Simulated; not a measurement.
How long does CCSD(T) take for K3S2?

K3S2 has 5 atoms, and is taken here as neutral and with spin multiplicity 2. A run at the CCSD(T)/def2-TZVP level (173 basis functions) needed 3.2 min, on 4 threads of an Arm Neoverse V1, building on an earlier run. Every run below took under five minutes.

Neighbour distances: K–K 3.84 Å, K–S 2.78 to 3.07 Å. Single points, run with an electronic-structure code. Settings: unrestricted; no search from other starts. Each run used 4 threads of an Arm Neoverse V1.

Method     Basis                      Energy (hartree)  Correlation energy (hartree)  Wall time  Notes
LDA        def2-TZVP (173 functions)  −2588.35148       –                             4.2 s      started from an earlier run
revPBE-D4  def2-TZVP (173 functions)  −2595.84769       –                             14 s       started from an earlier run
r²SCAN-D4  def2-TZVP (173 functions)  −2596.13837       –                             34 s       started from an earlier run
HF         STO-3G (57 functions)      −2565.67505       –                             0.65 s
LC-ωPBE    def2-TZVP (173 functions)  −2595.63021       –                             16 s       started from an earlier run
PBE0-D4    def2-TZVP (173 functions)  −2595.51064       –                             13 s       started from an earlier run
RPA@PBE    def2-TZVP (173 functions)  −2593.95868       −1.32758                      12 s       25 frozen orbitals; started from an earlier run
CCSD(T)    def2-TZVP (173 functions)  −2593.59342       −0.90959                      3.2 min    25 frozen orbitals; started from an earlier run

No ratio to LDA/def2-TZVP is drawn for the higher levels, because of different settings or a start from an earlier run.

The CCSD(T)/def2-TZVP run was launched with:
    dft run in.yaml --threads 4 --pin off --events-out ev --progress --plain --max-ram 4787MiB

Each time is the wall time of a single run on a host shared with other jobs, which makes it rough. The times of the program are those of a development build of December 2026. Results belong to these settings; their convergence is not shown here.
